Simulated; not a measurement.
# Timings for C5H10OS: r²SCAN, CCSD(T) and more

C5H10OS (SMILES COC1CCC1S) has 17 atoms, and is taken here as neutral and with spin multiplicity 1. A run at the CCSD(T)/def2-SVP level (152 basis functions) took 76 s, on 2 threads of an Arm Neoverse V1.

Neighbour distances include: C–S 1.83 Å, C–O 1.39 to 1.41 Å, C–C 1.54 to 1.55 Å, S–H 1.35 Å. Single points, computed with an electronic-structure code. Each one ran with 2 threads of an Arm Neoverse V1.

| Method | Basis | Energy (hartree) | Correlation energy (hartree) | Wall time | Notes |
| --- | --- | --- | --- | --- | --- |
| MP2 | def2-TZVPP (368 functions) | −668.89014 | −1.26629 | 21 s | 11 frozen orbitals |
| CCSD(T) | def2-SVP (152 functions) | −668.30904 | −1.12660 | 76 s | 11 frozen orbitals |

No ratio is drawn from the two times, since the runs differ in settings.

Another geometry was used too. Neighbour distances include: C–S 1.81 Å, C–O 1.40 to 1.41 Å, C–C 1.54 to 1.55 Å, S–H 1.33 Å. Single point, computed with an electronic-structure code. Settings: def2-SVP (152 functions); no search from other starts. r²SCAN-D4 took 4.2 s on 2 threads of an Arm Neoverse V1. Result: energy −669.41063 hartree, HOMO–LUMO gap 5.91 eV.

The CCSD(T)/def2-SVP run was launched with `dft run input.yaml --threads 2 --pin off --max-ram 5220MiB --events-out events.jsonl --progress --plain --runs-dir runs`.

Each time is the wall time of a single run on a host shared with other jobs, which makes it rough. The program was a development build of December 2026, and later builds may differ in speed. Unless noted, its times include a search for a lower state from other starts. The results hold for the settings shown, and need not be converged.
